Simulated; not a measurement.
C4H10BClSi: results and run times by method

C4H10BClSi (SMILES C=CB(Cl)[SiH](C)C) has 17 atoms, and is taken here as neutral and with spin multiplicity 1. A run at the CCSD(T)/def2-SVP level (156 basis functions) took 29 s, on 4 threads of an Arm Neoverse V2. Every run below took under a minute.

Neighbour distances include: B–Cl 1.79 Å, Si–C 1.89 Å, B–Si 2.03 Å, C–C 1.35 Å. Single points, run with an electronic-structure code. Hardware for each run: 4 threads of an Arm Neoverse V2.

Method   Basis                       Energy (hartree)  Correlation energy (hartree)  Wall time  Notes
MP2      def2-TZVPP (379 functions)  −931.62594        −1.08619                      11 s       15 frozen orbitals
CCSD(T)  def2-SVP (156 functions)    −931.06815        −0.98547                      29 s       15 frozen orbitals

No cost ratio is given, since the runs differ in settings.

Another geometry was used too. Neighbour distances include: B–Cl 1.72 Å, Si–C 1.91 Å, B–Si 1.99 Å, C–C 1.33 Å. Single point, run with an electronic-structure code. Settings: def2-SVP (156 functions); no search from other starts. r²SCAN-D4 took 1.8 s on 4 threads of an Arm Neoverse V2. Result: energy −932.47484 hartree.

The CCSD(T)/def2-SVP run was launched with:
    dft run input.yaml --threads 4 --pin off --max-ram 7830MiB --events-out events.jsonl --progress --plain --runs-dir runs

Times are wall-clock times, each measured once on a host shared with other jobs, which makes it rough. The program was a development build of December 2026, and later builds may differ in speed. Unless noted, its times include a search for a lower state from other starts. Results belong to these settings; their convergence is not shown here.
